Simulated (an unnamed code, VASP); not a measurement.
# What PBE and B3LYP cost for PbS

The system is a crystal of composition PbS. A run at the B3LYP level (2 atoms, 4×4×4 k mesh) took 13 s in the unnamed code, on 2 threads of an Arm Neoverse V1.

Cell: 2 atoms, space group P-6m2, edges of 4.090, 4.090 and 3.788 Å, angles of 90°, 90° and 120°, 27.44 Å³ per atom. Single points with forces and stress, run with the unnamed code. Settings: no spin polarisation.

| Method | Basis | k mesh | Gap (eV) | Pressure (GPa) | Wall time | Hardware | Notes |
| --- | --- | --- | --- | --- | --- | --- | --- |
| PBE | PAW with unfrozen cores, 260 eV | 4×4×4 | 0.26 | 0.0 | 3.6 s | 1 thread, Intel Xeon at 2.7 GHz |  |
| r²SCAN | PAW, 500 eV | 8×8×7 | 0.33 | −0.9 | 19 s | 2 threads, Intel Xeon at 2.5 GHz (Skylake/Cascade Lake) | also fields on a grid |
| HF | PAW, 420 eV | 4×4×4 | 4.91 | 4.7 | 15 s | 1 × NVIDIA H100 + 2 threads, AMD EPYC 7R13 (Zen 3) | also fields on a grid |
| B3LYP | PAW, 420 eV | 4×4×4 | 1.14 | 1.9 | 13 s | 2 threads, Arm Neoverse V1 | also fields on a grid |
| HSE06 | PAW, 420 eV | 4×4×4 | 0.64 | −1.1 | 16 s | 1 × NVIDIA H100 + 2 threads, AMD EPYC 7R13 (Zen 3) |  |
| PBEsol0 | PAW, 420 eV | 4×4×4 | 1.17 | −3.0 | 12 s | 1 × NVIDIA H100 + 2 threads, AMD EPYC 7R13 (Zen 3) | also fields on a grid |

No ratio to PBE is drawn for the higher levels, since the runs differ in hardware and settings.

The starting cell is the same as above. Relaxations of cell and atoms, run with VASP 6.6.1. Settings: plane waves to 600 eV with PAW (Pb_d, S); no spin polarisation.

| Method | k mesh | Relaxed volume (Å³/atom) | Gap (eV) |
| --- | --- | --- | --- |
| PBE-D4 | 8×8×7 | 26.28 | 0.01 |
| B3LYP | 4×4×4 | 28.43 | 1.32 |

The B3LYP (unnamed code) run was launched with `dft run input.yaml --threads 2 --pin off --max-ram 5632MiB --backend cpu --events-out ev --progress --plain --runs-dir out`.

Times are wall-clock times, each measured once on a shared host, where other jobs can slow it. Other jobs may have used the GPU too. The times of the unnamed code are those of a development build of December 2026. Gaps are read on the k mesh, which can miss the band edges. Results belong to these settings; their convergence is not shown here.
